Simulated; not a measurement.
# Timings for SnSi2H5OF: r²SCAN, CCSD(T) and more

SnSi2H5OF (SMILES F[SiH]1O[SiH2][SnH2]1) has 10 atoms, and is taken here as neutral and with spin multiplicity 1. A run at the CCSD(T)/def2-SVP level (115 basis functions) needed 19 s, on 2 threads of an Intel Xeon Platinum 8259CL (Cascade Lake).

Neighbour distances include: Sn–Si 2.61 Å, Si–F 1.63 Å, Si–O 1.68 to 1.70 Å, Sn–H 1.72 Å. Single points, computed with an electronic-structure code. Settings: core potential. Each run used 2 threads of an Intel Xeon Platinum 8259CL (Cascade Lake).

| Method | Basis | Energy (hartree) | Correlation energy (hartree) | Wall time | Notes |
| --- | --- | --- | --- | --- | --- |
| MP2 | def2-TZVPP (266 functions) | −969.71242 | −1.04841 | 11 s | 16 frozen orbitals |
| CCSD(T) | def2-SVP (115 functions) | −968.94265 | −0.73195 | 19 s | 16 frozen orbitals |

No ratio is drawn from the two times, since the runs differ in settings.

Another geometry was used too. Neighbour distances include: Sn–Si 2.55 to 2.64 Å, Si–F 1.61 Å, Si–O 1.59 to 1.69 Å, Sn–H 1.72 Å. Single point, computed with an electronic-structure code. Settings: def2-SVP (115 functions); no search from other starts; core potential. r²SCAN-D4 took 2.9 s on 2 threads of an Intel Xeon Platinum 8259CL (Cascade Lake). Result: energy −971.07564 hartree, HOMO–LUMO gap 4.85 eV.

The CCSD(T)/def2-SVP run was launched with `dft run input.yaml --threads 2 --pin off --max-ram 4350MiB --events-out events.jsonl --progress --plain --runs-dir runs`.

Each time is the wall time of a single run on a shared host, where other jobs can slow it. The program was a development build of December 2026, and later builds may differ in speed. Unless noted, its times include a search for a lower state from other starts. The results hold for the settings shown, and need not be converged.
